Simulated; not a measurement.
# How long does CCSD(T) take for CH3NSi?

CH3NSi (SMILES C1=N[SiH2]1) has 6 atoms, and is taken here as neutral and with spin multiplicity 1. A run at the CCSD(T)/def2-TZVPP level (146 basis functions) took 10 s, on 2 threads of an Arm Neoverse V2. Every run below took under a minute.

Neighbour distances include: Si–N 1.80 Å, Si–C 1.78 Å, C–N 1.27 Å, Si–H 1.48 Å. Single points, run with an electronic-structure code. Settings: def2-TZVPP (146 functions). Each run used 2 threads of an Arm Neoverse V2.

| Method | Energy (hartree) | Correlation energy (hartree) | HOMO–LUMO gap (eV) | Wall time | Notes |
| --- | --- | --- | --- | --- | --- |
| PBE-D4 | −383.87119 | – | – | 1.1 s |  |
| r²SCAN-D4 | −384.05195 | – | – | 2.2 s |  |
| B3LYP-D4 | −384.16133 | – | – | 1.4 s |  |
| PBE0-D4 | −383.89934 | – | 5.93 | 1.4 s |  |
| ωB97M-V | −384.07616 | – | – | 4.7 s |  |
| CCSD(T) | −383.49304 | −0.51822 | – | 10 s | 7 frozen orbitals |

On like hardware and at like settings, r²SCAN-D4 took about 2.1 times as long as PBE-D4, ωB97M-V about 4.4 times and CCSD(T) about 9.5 times.

The CCSD(T) run was launched with `dft run in.yaml --threads 2 --pin off --events-out ev --progress --plain --max-ram 4352MiB`.

Times are wall-clock times, each measured once on a host shared with other jobs, which makes it rough. The program was a development build of December 2026, and later builds may differ in speed. Unless noted, its times include a search for a lower state from other starts. Results belong to these settings; their convergence is not shown here.
